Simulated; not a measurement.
# Timings for CH5LiSi2: PBE, CCSD(T) and more

CH5LiSi2 has 9 atoms, and is taken here as neutral and with spin multiplicity 1. A run at the CCSD(T)/def2-TZVPP level (204 basis functions) took 60 s, on 2 threads of an Arm Neoverse V1.

Neighbour distances include: Si–Si 2.31 Å, Si–C 1.75 Å, Li–Si 2.54 to 2.55 Å, Li–C 2.18 Å. Single points, computed with an electronic-structure code. Settings: def2-TZVPP (204 functions). Each run used 2 threads of an Arm Neoverse V1.
- PBE-D4: 3.0 s; energy −627.23911 hartree
- r²SCAN-D4: 6.0 s; energy −627.52919 hartree
- B3LYP-D4: 3.6 s; energy −627.67557 hartree
- PBE0-D4: 3.8 s; energy −627.30193 hartree, HOMO–LUMO gap 3.77 eV
- ωB97M-V: 13 s; energy −627.52655 hartree
- CCSD(T) (11 frozen orbitals): 60 s; energy −626.60507 hartree, correlation energy −0.53560 hartree

On like hardware and at like settings, r²SCAN-D4 took about 2.0 times as long as PBE-D4, ωB97M-V about 4.4 times and CCSD(T) about 20 times.

The CCSD(T) run was launched with `dft run in.yaml --threads 2 --pin off --events-out ev --progress --plain --max-ram 4352MiB`.

Each time is the wall time of a single run on a shared host, where other jobs can slow it. The program was a development build of December 2026, and later builds may differ in speed. Unless noted, its times include a search for a lower state from other starts. The results hold for the settings shown, and need not be converged.
